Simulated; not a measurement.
What HF and r²SCAN cost for CH3AlGeSi

CH3AlGeSi has 7 atoms, and is taken here as neutral and with spin multiplicity 1. A run at the r²SCAN-D4/def2-SVP level (97 basis functions) needed 4.8 s, on 1 thread of an Intel Xeon at 2.5 GHz (Skylake/Cascade Lake). Every run below took under ten seconds.

Neighbour distances include: Ge–Si 2.43 Å, Al–Ge 2.88 Å, Ge–C 2.09 Å, Al–Si 2.39 Å. Single points, computed with an electronic-structure code. Hardware for each run: 1 thread of an Intel Xeon at 2.5 GHz (Skylake/Cascade Lake).

Method     Basis                    Energy (hartree)  HOMO–LUMO gap (eV)  Wall time  Notes
r²SCAN-D4  def2-SVP (97 functions)  −2648.20197       0.62                4.8 s      no search from other starts
HF         STO-3G (44 functions)    −2615.36957       –                   1.1 s

No cost ratio is given, since the runs differ in settings.

The r²SCAN-D4/def2-SVP run was launched with:
    dft run input.yaml --threads 1 --pin off --max-ram 2610MiB --events-out events.jsonl --progress --plain --runs-dir runs

Times are wall-clock times, each measured once on a shared host, where other jobs can slow it. The times of the program are those of a development build of December 2026. Unless noted, its times include a search for a lower state from other starts. The results hold for the settings shown, and need not be converged.
